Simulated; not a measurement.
# Si21H32O at 2 levels of theory: results, times and hardware

Si21H32O has 54 atoms, and is taken here as neutral and with spin multiplicity 3, which need not be its ground state. A run at the r²SCAN+rVV10/def2-SVP level (552 basis functions) needed 77 s, on one NVIDIA H100 GPU and 2 threads of an AMD EPYC 7R13 (Zen 3). Every run below took under five minutes.

Neighbour distances: Si–Si 2.34 to 2.39 Å, Si–O 1.80 to 1.87 Å, Si–H 1.50 to 1.52 Å. Single point with forces, computed with an electronic-structure code. Settings: def2-SVP (552 functions); unrestricted; density fitting. r²SCAN+rVV10 took 77 s on one NVIDIA H100 GPU and 2 threads of an AMD EPYC 7R13 (Zen 3). Result: energy −6170.89678 hartree, dipole 0.65 D.

The starting geometry is the same as above. Geometry optimisation, run with an electronic-structure code. Settings: def2-SVP (552 functions); unrestricted; no search from other starts; density fitting. PBE-D4 took 2.5 min on one NVIDIA H100 GPU and 2 threads of an AMD EPYC 7R13 (Zen 3). Result: energy −6168.86355 hartree, dipole 1.26 D.

The r²SCAN+rVV10 run was launched with `dft run in.yaml --threads 2 --pin off --events-out ev --progress --plain --max-ram 32768MiB --backend cuda --devices 0, --max-vram 18GiB`.

Each time is the wall time of a single run on a host shared with other jobs, which makes it rough. Other jobs may have used the GPU too. The program was a development build of December 2026, and later builds may differ in speed. Unless noted, its times include a search for a lower state from other starts. Results belong to these settings; their convergence is not shown here.
